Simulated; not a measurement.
# C4H5F3Si: results and run times by method

C4H5F3Si (SMILES C=C1CC1[Si](F)(F)F) has 13 atoms, and is taken here as neutral and with spin multiplicity 1. A run at the CCSD(T)/def2-SVP level (141 basis functions) finished in 30 s, on 4 threads of an Arm Neoverse V2. Every run below took under a minute.

Neighbour distances: Si–F 1.61 Å, Si–C 1.83 Å, C–C 1.32 to 1.56 Å, C–H 1.09 to 1.10 Å. Single points, computed with an electronic-structure code. Each run used 4 threads of an Arm Neoverse V2.
- MP2 (def2-TZVPP, 329 functions; 12 frozen orbitals): 9.6 s; energy −743.50003 hartree, correlation energy −1.50324 hartree
- CCSD(T) (def2-SVP, 141 functions; 12 frozen orbitals): 30 s; energy −742.57380 hartree, correlation energy −1.25004 hartree

No cost ratio is given, since the runs differ in settings.

Another geometry was used too. Neighbour distances: Si–F 1.59 Å, Si–C 1.86 Å, C–C 1.31 to 1.53 Å, C–H 1.08 to 1.09 Å. Single point, computed with an electronic-structure code. Settings: def2-SVP (141 functions); no search from other starts. r²SCAN-D4 took 1.7 s on 4 threads of an Arm Neoverse V2. Result: energy −743.90587 hartree.

The CCSD(T)/def2-SVP run was launched with `dft run input.yaml --threads 4 --pin off --max-ram 7830MiB --events-out events.jsonl --progress --plain --runs-dir runs`.

Each time is the wall time of a single run on a host shared with other jobs, which makes it rough. The times of the program are those of a development build of December 2026. Unless noted, its times include a search for a lower state from other starts. The results hold for the settings shown, and need not be converged.
